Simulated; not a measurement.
# CH6AlFOSi at 11 levels of theory: results, times and hardware

CH6AlFOSi (SMILES [OH][Al]([SiH3])[CH2]F) has 11 atoms, and is taken here as neutral and with spin multiplicity 1. A run at the CCSD(T)/def2-TZVPP level (261 basis functions) took 2.8 min, on 4 threads of an Arm Neoverse V1. Every run below took under five minutes.

Neighbour distances include: Al–Si 2.45 Å, Al–O 1.70 Å, Al–C 1.98 Å, C–F 1.40 Å. Single points, computed with an electronic-structure code. Hardware for each run: 4 threads of an Arm Neoverse V1.

| Method | Basis | Energy (hartree) | Correlation energy (hartree) | HOMO–LUMO gap (eV) | Dipole (D) | Wall time | Notes |
| --- | --- | --- | --- | --- | --- | --- | --- |
| LDA | def2-TZVPP (261 functions) | −745.06872 | – | 4.03 | – | 1.4 s |  |
| revPBE-D4 | def2-TZVPP (261 functions) | −748.68922 | – | 4.15 | – | 2.1 s |  |
| B97M-V | def2-TZVPP (261 functions) | −748.66176 | – | 4.48 | – | 10 s |  |
| r²SCAN-D4 | def2-TZVPP (261 functions) | −748.69879 | – | 4.57 | 1.91 | 5.5 s | also forces |
| CAM-B3LYP-D4 | def2-TZVPP (261 functions) | −748.80531 | – | 8.38 | – | 3.7 s |  |
| HSE06-D4 | def2-TZVPP (261 functions) | −748.37416 | – | 5.32 | – | 3.4 s |  |
| PBE0-D4 | def2-TZVPP (261 functions) | −748.39728 | – | 6.08 | – | 3.3 s |  |
| PBE-QIDH | def2-TZVPP (261 functions) | −748.18902 | – | – | – | 6.0 s | 13 frozen orbitals |
| MP2 | def2-QZVPP (491 functions) | −747.62705 | −0.93418 | – | – | 23 s | 13 frozen orbitals |
| RPA@PBE | def2-TZVPP (261 functions) | −748.02933 | −1.42910 | – | – | 7.0 s | 13 frozen orbitals |
| CCSD(T) | def2-TZVPP (261 functions) | −747.60576 | −0.93894 | – | – | 2.8 min | 13 frozen orbitals |

On like hardware and at like settings, PBE-QIDH/def2-TZVPP took about 4.5 times as long as LDA/def2-TZVPP, RPA@PBE/def2-TZVPP about 5.2 times and CCSD(T)/def2-TZVPP about 130 times. No ratio to LDA/def2-TZVPP is drawn for r²SCAN-D4/def2-TZVPP or MP2/def2-QZVPP, since the runs differ in settings.

The CCSD(T)/def2-TZVPP run was launched with `dft run in.yaml --threads 4 --pin off --events-out ev --progress --plain --max-ram 10444MiB`.

Each time is the wall time of a single run on a host shared with other jobs, which makes it rough. The program was a development build of December 2026, and later builds may differ in speed. Unless noted, its times include a search for a lower state from other starts. The results hold for the settings shown, and need not be converged.
